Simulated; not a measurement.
# The cost of calculations on CH4GeSi

CH4GeSi has 7 atoms, and is taken here as neutral and with spin multiplicity 1. A run at the CCSD(T)/def2-TZVPP level (177 basis functions) took 59 s, on 2 threads of an Arm Neoverse V1.

Neighbour distances include: Ge–Si 2.47 Å, Ge–C 1.99 Å, Si–C 1.90 Å, Ge–H 1.84 Å. Single points, computed with an electronic-structure code. Settings: def2-TZVPP (177 functions). Hardware for each run: 2 threads of an Arm Neoverse V1.
- PBE-D4: 3.2 s; energy −2406.46674 hartree
- r²SCAN-D4: 7.0 s; energy −2406.91430 hartree
- B3LYP-D4: 4.2 s; energy −2407.05409 hartree
- PBE0-D4: 5.5 s; energy −2406.54773 hartree, HOMO–LUMO gap 4.30 eV
- ωB97M-V: 14 s; energy −2406.81481 hartree
- CCSD(T) (15 frozen orbitals): 59 s; energy −2405.03571 hartree, correlation energy −0.59205 hartree

At the same numerical settings on the same kind of machine, r²SCAN-D4 took about 2.2 times as long as PBE-D4, ωB97M-V about 4.3 times and CCSD(T) about 18 times.

The CCSD(T) run was launched with `dft run in.yaml --threads 2 --pin off --events-out ev --progress --plain --max-ram 4352MiB`.

Each time is the wall time of a single run on a shared host, where other jobs can slow it. The program was a development build of December 2026, and later builds may differ in speed. Unless noted, its times include a search for a lower state from other starts. Results belong to these settings; their convergence is not shown here.
